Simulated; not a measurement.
# The cost of calculations on BN2H5

BN2H5 has 8 atoms, and is taken here as neutral and with spin multiplicity 1. A geometry optimisation at the PBE0-D4/def2-SVP level (67 basis functions) finished in 12 s, on 1 thread of an Arm Neoverse V1. Every run below took under a minute.

Neighbour distances at the start: B–N 1.38 Å, N–H 1.01 to 1.04 Å. No bond of normal length joins BNH2 and NH3, which come within 2.39 Å. Geometry optimisation, computed with an electronic-structure code. Settings: def2-SVP (67 functions). PBE0-D4 took 12 s on 1 thread of an Arm Neoverse V1. Result: energy −137.01840 hartree, dipole 4.90 D.

Neighbour distances at the start: B–N 1.39 Å, N–H 1.02 to 1.04 Å. No bond of normal length joins BNH2 and NH3, which come within 2.39 Å. Geometry optimisation, run with an electronic-structure code. Settings: def2-SVP (67 functions). r²SCAN-D4 took 16 s on 1 thread of an Arm Neoverse V2. Result: energy −137.09777 hartree, dipole 4.82 D.

The PBE0-D4 run was launched with `dft run input.yaml --threads 1 --pin off --max-ram 2048MiB --backend cpu --events-out ev --progress --plain --runs-dir out`.

Times are wall-clock times, each measured once on a host shared with other jobs, which makes it rough. The program was a development build of December 2026, and later builds may differ in speed. Unless noted, its times include a search for a lower state from other starts. The results hold for the settings shown, and need not be converged.
